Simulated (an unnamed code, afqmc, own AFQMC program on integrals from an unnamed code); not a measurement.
# AlBH2 at 16 levels of theory: results, times and hardware

AlBH2 has 4 atoms, and is taken here as neutral and with spin multiplicity 1. A run at the CCSDTQ/cc-pVDZ level (42 basis functions) took 8.0 s in the unnamed code, on one NVIDIA H100 GPU and 2 threads of an AMD EPYC 7R13 (Zen 3).

Neighbour distances: Al–B 2.32 Å, Al–H 1.60 Å. The geometry need not be a minimum. Single points, run with the unnamed code.

| Method | Basis | Energy (hartree) | Correlation energy (hartree) | Wall time | Hardware | Notes |
| --- | --- | --- | --- | --- | --- | --- |
| PBE | cc-pVDZ (42 functions) | −268.09815 | – | 6.0 s | 1 thread, AMD EPYC 7R13 (Zen 3) | unrestricted |
| r²SCAN | cc-pVDZ (42 functions) | −268.23916 | – | 23 s | 1 thread, AMD EPYC 7R43 (Zen 3) | unrestricted |
| HF | cc-pVDZ (42 functions) | −267.61126 | – | 0.88 s | 1 thread, AMD EPYC 7R13 (Zen 3) | unrestricted |
| B3LYP | cc-pVDZ (42 functions) | −268.31598 | – | 2.8 s | 1 thread, AMD EPYC 7R13 (Zen 3) | unrestricted |
| HSE06 | cc-pVDZ (42 functions) | −268.12395 | – | 4.4 s | 1 thread, AMD EPYC 7R13 (Zen 3) | unrestricted |
| PBE0 | cc-pVDZ (42 functions) | −268.13213 | – | 5.5 s | 1 thread, AMD EPYC 7R43 (Zen 3) | unrestricted |
| B2PLYP | cc-pVDZ (42 functions) | −268.13221 | – | 3.5 s | 1 thread, AMD EPYC 7R13 (Zen 3) | 6 frozen orbitals; unrestricted |
| MP2 | 6-31G (26 functions) | −267.61751 | −0.05871 | 0.75 s | 1 thread, Arm Neoverse V1 | 6 frozen orbitals; unrestricted |
| RPA@PBE | cc-pVDZ (42 functions) | −267.85554 | −0.26405 | 8.0 s | 1 thread, AMD EPYC 7R13 (Zen 3) | 6 frozen orbitals; unrestricted |
| SC-NEVPT2(2,2) | 6-31G (26 functions) | −267.61599 | – | 0.79 s | 1 thread, Arm Neoverse N1 | frozen core |
| CCSD(T) | cc-pVDZ (42 functions) | −267.75649 | −0.14524 | 7.5 s | 1 thread, AMD EPYC 7R13 (Zen 3) | 6 frozen orbitals; unrestricted; also forces |
| CCSD(T) | cc-pVTZ (92 functions) | −267.79492 | −0.16879 | 58 s | 1 thread, Arm Neoverse V2 | 6 frozen orbitals; unrestricted; also forces |
| CCSDT | def2-SVP (42 functions) | −267.64840 | −0.16213 | 26 s | 1 thread, Arm Neoverse V2 | 6 frozen orbitals; also forces |
| CCSDT(Q) | cc-pVDZ (42 functions) | −267.75807 | −0.14681 | 21 s | 1 thread, AMD EPYC 7R13 (Zen 3) | 6 frozen orbitals; unrestricted |
| CCSDTQ | cc-pVDZ (42 functions) | −267.75757 | −0.16617 | 8.0 s | 1 × NVIDIA H100 + 2 threads, AMD EPYC 7R13 (Zen 3) | 6 frozen orbitals |
| full CI | 6-31G (26 functions) | −267.64984 | – | 81 s | 1 thread, Arm Neoverse N1 | 6 frozen orbitals |

No ratio to PBE/cc-pVDZ is drawn for the higher levels, because of different hardware or settings or searches for a lower state. ⟨S²⟩ of the unrestricted determinant reaches 0.87, against 0.00 for a pure spin state. CCSDT(Q)/cc-pVDZ lies 1.58 millihartree below CCSD(T)/cc-pVDZ. The T1 diagnostic reaches 0.084, so coupled cluster is less dependable here than usual.

The geometry is the same as above. Single points, computed with afqmc (an in-house AFQMC program). Settings: unrestricted; 8 correlated electrons; integrals made beforehand.

| Method | Basis | Energy (hartree) | Hardware | Notes |
| --- | --- | --- | --- | --- |
| AFQMC/CISD | cc-pVDZ (42 functions) | −267.75634 | 1 thread, AMD EPYC 7R43 (Zen 3) | phaseless, with the CISD trial state; statistical error 0.34 millihartree |
| AFQMC/CISD | cc-pVTZ (92 functions) | −267.79547 | 1 × NVIDIA H100 + 2 threads, AMD EPYC 7R13 (Zen 3) | phaseless, with the CISD trial state; statistical error 0.18 millihartree |

The CCSDTQ/cc-pVDZ run was launched with `dft run in.yaml --threads 2 --pin off --events-out ev --progress --plain --max-ram 24576MiB --backend cuda --devices 0, --max-vram 18GiB`.

Times are wall-clock times, each measured once on a shared host, where other jobs can slow it. Other jobs may have used the GPU too. The unnamed code was a development build of December 2026, and later builds may differ in speed. Unless noted, its times include a search for a lower state from other starts. Results belong to these settings; their convergence is not shown here.
